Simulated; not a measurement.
# GaSi2H7O at 2 levels of theory: results, times and hardware

GaSi2H7O (SMILES [SiH3][SiH2][O][GaH2]) has 11 atoms, and is taken here as neutral and with spin multiplicity 3, which need not be its ground state. A run at the r²SCAN50/aug-cc-pVDZ level (176 basis functions) needed 97 s, on 4 threads of an Intel Xeon Platinum 8375C (Ice Lake). Every run below took under five minutes.

Neighbour distances include: Ga–O 1.72 Å, Si–Si 2.31 Å, Si–O 1.65 Å, Ga–H 1.55 Å. Single point, run with an electronic-structure code. Settings: def2-SVP (117 functions); unrestricted; no search from other starts. r²SCAN-D4 took 2.4 s on 2 threads of an Intel Xeon 6975P-C (Granite Rapids). Result: energy −2582.54583 hartree.

Another geometry was used too. Neighbour distances include: Ga–O 1.76 Å, Si–Si 2.25 Å, Si–O 1.79 Å, Ga–H 1.56 to 1.59 Å. The geometry need not be a minimum. Single point with forces, run with an electronic-structure code. Settings: aug-cc-pVDZ (176 functions); restricted open-shell. r²SCAN50 took 97 s on 4 threads of an Intel Xeon Platinum 8375C (Ice Lake). Result: energy −2582.84570 hartree, dipole 2.10 D.

The r²SCAN50/aug-cc-pVDZ run was launched with `dft run in.yaml --threads 4 --pin off --events-out ev --progress --plain --max-ram 10444MiB`.

Each time is the wall time of a single run on a shared host, where other jobs can slow it. The times of the program are those of a development build of December 2026. Unless noted, its times include a search for a lower state from other starts. Results belong to these settings; their convergence is not shown here.
